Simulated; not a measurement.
# What PBE and PBE0 cost for CH3ClZn

CH3ClZn has 6 atoms, and is taken here with a charge of −1 and with spin multiplicity 2. A run at the PBE0-D4/def2-TZVPD level (161 basis functions) needed 36 s, on 4 threads of an AMD EPYC 7B13 (Zen 3), building on an earlier run. Every run below took under a minute.

Neighbour distances: Zn–Cl 2.12 Å, Zn–C 1.94 Å, C–H 1.09 Å. Single points, run with an electronic-structure code. Settings: def2-TZVPD (161 functions); unrestricted; no search from other starts; started from an earlier run. Hardware for each run: 4 threads of an AMD EPYC 7B13 (Zen 3).
- PBE-D4: 5.5 s; energy −2279.06650 hartree
- r²SCAN-D4: 17 s; energy −2279.50308 hartree
- PBE0-D4: 36 s; energy −2279.12341 hartree

No ratio to PBE-D4 is drawn for r²SCAN-D4 or PBE0-D4, because of a start from an earlier run. The highest filled level lies above zero in at least one run, where the extra charge is then held only by the finite basis.

The PBE0-D4 run was launched with `dft run in.yaml --threads 4 --pin off --events-out ev --progress --plain --max-ram 3916MiB`.

Times are wall-clock times, each measured once on a shared host, where other jobs can slow it. The times of the program are those of a development build of December 2026. Results belong to these settings; their convergence is not shown here.
